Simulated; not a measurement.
# What PBE and CCSDT(Q) cost for GaAlHCl

GaAlHCl has 4 atoms, and is taken here as neutral and with spin multiplicity 1. A run at the CCSDT(Q)/cc-pVDZ level (68 basis functions) took 20 s, on 1 thread of an Arm Neoverse V2. Every run below took under a minute.

Neighbour distances: Ga–Cl 2.17 Å, Ga–Al 2.48 Å, Ga–H 1.57 Å. Single points, run with an electronic-structure code. Settings: cc-pVDZ (68 functions). Each one ran with 1 thread of an Arm Neoverse V2.

| Method | Energy (hartree) | Correlation energy (hartree) | Wall time | Notes |
| --- | --- | --- | --- | --- |
| PBE | −2627.44044 | – | 11 s | unrestricted |
| B97M-V | −2627.51562 | – | 37 s | unrestricted |
| r²SCAN | −2627.98590 | – | 47 s | unrestricted |
| HF | −2625.24366 | – | 6.5 s | unrestricted |
| B3LYP | −2628.14752 | – | 8.0 s | unrestricted |
| PBE0 | −2627.54326 | – | 13 s | unrestricted |
| ωB97M-V | −2627.92371 | – | 23 s | unrestricted |
| B2PLYP | −2627.37583 | – | 14 s | 24 frozen orbitals; unrestricted |
| MP2 | −2625.46413 | −0.22046 | 11 s | 24 frozen orbitals; unrestricted |
| RPA@PBE | −2625.63054 | −0.42875 | 21 s | 24 frozen orbitals; unrestricted |
| SC-NEVPT2(8,8) | −2625.47487 | – | 41 s | frozen core |
| CCSD(T) | −2625.51575 | −0.27209 | 24 s | 24 frozen orbitals; unrestricted |
| CCSDT(Q) | −2625.51776 | −0.28110 | 20 s | 24 frozen orbitals |

With matching settings and hardware, CCSDT(Q) took about 0.49 times as long as SC-NEVPT2(8,8). A ratio under one can come from fewer iterations or a quieter host. No ratio to SC-NEVPT2(8,8) is drawn for CCSD(T), since the runs differ in settings. ⟨S²⟩ of the unrestricted determinant reaches 0.65, against 0.00 for a pure spin state. MP2 gives 81 % of the correlation energy of CCSD(T). The T1 diagnostic reaches 0.093, so coupled cluster is less dependable here than usual.

The CCSDT(Q) run was launched with `dft run in.yaml --threads 1 --pin off --events-out ev --progress --plain --max-ram 2393MiB`.

Each time is the wall time of a single run on a host shared with other jobs, which makes it rough. The program was a development build of December 2026, and later builds may differ in speed. Unless noted, its times include a search for a lower state from other starts. The results hold for the settings shown, and need not be converged.
